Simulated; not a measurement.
# Timings for CoHO2: PBE, RPA@PBE and more

CoHO2 has 4 atoms, and is taken here as neutral and with spin multiplicity 3, which need not be its ground state. A run at the RPA@PBE/def2-SVP level (64 basis functions) finished in 38 s, on 1 thread of an AMD EPYC 7R13 (Zen 3). Every run below took under five minutes.

Neighbour distances: Co–O 1.60 to 1.71 Å, Co–H 1.46 Å. Single points, run with an electronic-structure code. Settings: def2-SVP (64 functions); unrestricted. Each run used 1 thread of an AMD EPYC 7R13 (Zen 3).

| Method | Energy (hartree) | Correlation energy (hartree) | Dipole (D) | Wall time | Notes |
| --- | --- | --- | --- | --- | --- |
| PBE | −1533.03190 | – | – | 23 s |  |
| revPBE | −1533.27809 | – | – | 23 s |  |
| r²SCAN | −1533.31831 | – | 0.24 | 79 s | also forces |
| HF | −1531.20229 | – | – | 30 s |  |
| B3LYP | −1533.40811 | – | – | 42 s |  |
| PBE0 | −1532.96688 | – | 0.31 | 49 s | also forces |
| ωB97M-V | −1533.21981 | – | 0.34 | 2.0 min | also forces |
| B2PLYP | −1532.89923 | – | – | 2.0 min | 11 frozen orbitals |
| RPA@PBE | −1532.06104 | −1.19580 | – | 38 s | 11 frozen orbitals |

No ratio to PBE is drawn for the higher levels, because of different settings or searches for a lower state. ⟨S²⟩ of the unrestricted determinant reaches 3.58, against 2.00 for a pure spin state.

The RPA@PBE run was launched with `dft run in.yaml --threads 1 --pin off --events-out ev --progress --plain --max-ram 4096MiB --backend cpu`.

Each time is the wall time of a single run on a host shared with other jobs, which makes it rough. The times of the program are those of a development build of December 2026. Unless noted, its times include a search for a lower state from other starts. The results hold for the settings shown, and need not be converged.
